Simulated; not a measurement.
# The cost of calculations on C4H3F2N

C4H3F2N (SMILES Fc1cc[nH]c1F) has 10 atoms, and is taken here as neutral and with spin multiplicity 1. A run at the CCSD(T)/def2-SVP level (113 basis functions) took 12 s, on 2 threads of an Intel Xeon Platinum 8375C (Ice Lake). Every run below took under a minute.

Neighbour distances include: C–F 1.32 to 1.33 Å, C–N 1.36 to 1.37 Å, C–C 1.37 to 1.42 Å, N–H 1.01 Å. Single points, computed with an electronic-structure code. Each run used 2 threads of an Intel Xeon Platinum 8375C (Ice Lake).

| Method | Basis | Energy (hartree) | Correlation energy (hartree) | Wall time | Notes |
| --- | --- | --- | --- | --- | --- |
| MP2 | def2-TZVPP (259 functions) | −407.98179 | −1.31892 | 5.7 s | 7 frozen orbitals |
| CCSD(T) | def2-SVP (113 functions) | −407.28553 | −1.10464 | 12 s | 7 frozen orbitals |

No ratio is drawn from the two times, since the runs differ in settings.

Another geometry was used too. Neighbour distances include: C–F 1.34 Å, C–N 1.36 Å, C–C 1.37 to 1.41 Å, N–H 1.01 Å. Single point, run with an electronic-structure code. Settings: def2-SVP (113 functions); no search from other starts. r²SCAN-D4 took 1.5 s on 2 threads of an Intel Xeon Platinum 8375C (Ice Lake). Result: energy −408.11995 hartree, HOMO–LUMO gap 5.44 eV.

The CCSD(T)/def2-SVP run was launched with `dft run input.yaml --threads 2 --pin off --max-ram 5220MiB --events-out events.jsonl --progress --plain --runs-dir runs`.

Each time is the wall time of a single run on a host shared with other jobs, which makes it rough. The times of the program are those of a development build of December 2026. Unless noted, its times include a search for a lower state from other starts. Results belong to these settings; their convergence is not shown here.
